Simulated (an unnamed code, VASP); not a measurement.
# What r²SCAN cost for MgGa17N18

The system is a supercell of composition MgGa17N18 with a charge of −1 per cell. A relaxation of the atoms at the r²SCAN level (36 atoms, 2×2×2 shifted k mesh) took 43 s in the unnamed code, on 8 threads of an Intel Xeon Platinum 8488C (Sapphire Rapids).

Starting cell: 36 atoms, edges of 7.567 Å, angles of 78.2°, 11.37 Å³ per atom. Relaxation of the atoms, computed with the unnamed code. Further output: fields on a grid. Settings: plane waves to 500 eV with PAW; a 2×2×2 shifted k mesh; no spin polarisation. r²SCAN took 43 s on 8 threads of an Intel Xeon Platinum 8488C (Sapphire Rapids). Result: gap 3.70 eV.

Another structure of this composition: 36 atoms, edges of 7.653 Å, angles of 78.2°, 11.76 Å³ per atom. Single point with forces, stress and fields on a grid, run with VASP 6.6.1. Settings: plane waves to 520 eV with PAW (Ga_d, Mg, N); a 2×2×2 shifted k mesh; no spin polarisation; PBE. Result: largest force 0.017 eV/Å.

The r²SCAN run was launched with `dft run input.yaml --threads 8 --pin off --max-ram 20480MiB --backend cpu --events-out ev --progress --plain --runs-dir out`.

Each time is the wall time of a single run on a shared host, where other jobs can slow it. The unnamed code was a development build of December 2026, and later builds may differ in speed. Gaps lie between the cell's highest filled and lowest empty level on the k mesh. Results belong to these settings; their convergence is not shown here.
